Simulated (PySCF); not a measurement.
# The cost of calculations on GeHOF3

GeHOF3 has 6 atoms, and is taken here with a charge of +1 and with spin multiplicity 2. A run at the MP2/def2-TZVPP level (186 basis functions) took 82 s in PySCF, on 1 thread of an Arm Neoverse V2.

Neighbour distances: Ge–F 1.69 to 1.70 Å, Ge–O 1.73 Å, O–H 0.96 Å. Single points, run with PySCF 2.14.0. Settings: def2-TZVPP (186 functions); unrestricted. Each run used 1 thread of an Arm Neoverse V2.

| Method | Energy (hartree) | Correlation energy (hartree) | Wall time | Notes |
| --- | --- | --- | --- | --- |
| PBE-D4 | −2451.53613 | – | 4.3 min |  |
| B3LYP-D4 | −2452.23197 | – | 3.1 min |  |
| MP2 | −2450.18210 | −1.17168 | 82 s | 13 frozen orbitals |

No ratio to PBE-D4 is drawn for B3LYP-D4 or MP2, since the runs differ in settings.

The MP2 run was launched with `OMP_NUM_THREADS=1 python run.py`.

Each time is the wall time of a single run on a host shared with other jobs, which makes it rough. The results hold for the settings shown, and need not be converged.
